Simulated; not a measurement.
# The cost of calculations on GaSiH3O

GaSiH3O has 6 atoms, and is taken here as neutral and with spin multiplicity 1. A run at the r²SCAN-D4/def2-SVP level (79 basis functions) needed 1.2 s, on 2 threads of an Arm Neoverse V2. Every run below took under ten seconds.

Neighbour distances: Si–O 1.51 Å, Si–H 1.48 Å. No bond of normal length joins Ga, SiH2O and H, which come within 2.01 Å. Single points, computed with an electronic-structure code. Each run used 2 threads of an Arm Neoverse V2.

| Method | Basis | Energy (hartree) | Wall time | Notes |
| --- | --- | --- | --- | --- |
| r²SCAN-D4 | def2-SVP (79 functions) | −2290.83947 | 1.2 s | no search from other starts |
| HF | STO-3G (35 functions) | −2261.81470 | 0.48 s |  |

No ratio is drawn from the two times, since the runs differ in settings.

The r²SCAN-D4/def2-SVP run was launched with `dft run input.yaml --threads 2 --pin off --max-ram 4350MiB --events-out events.jsonl --progress --plain --runs-dir runs`.

Each time is the wall time of a single run on a host shared with other jobs, which makes it rough. The program was a development build of December 2026, and later builds may differ in speed. Unless noted, its times include a search for a lower state from other starts. Results belong to these settings; their convergence is not shown here.
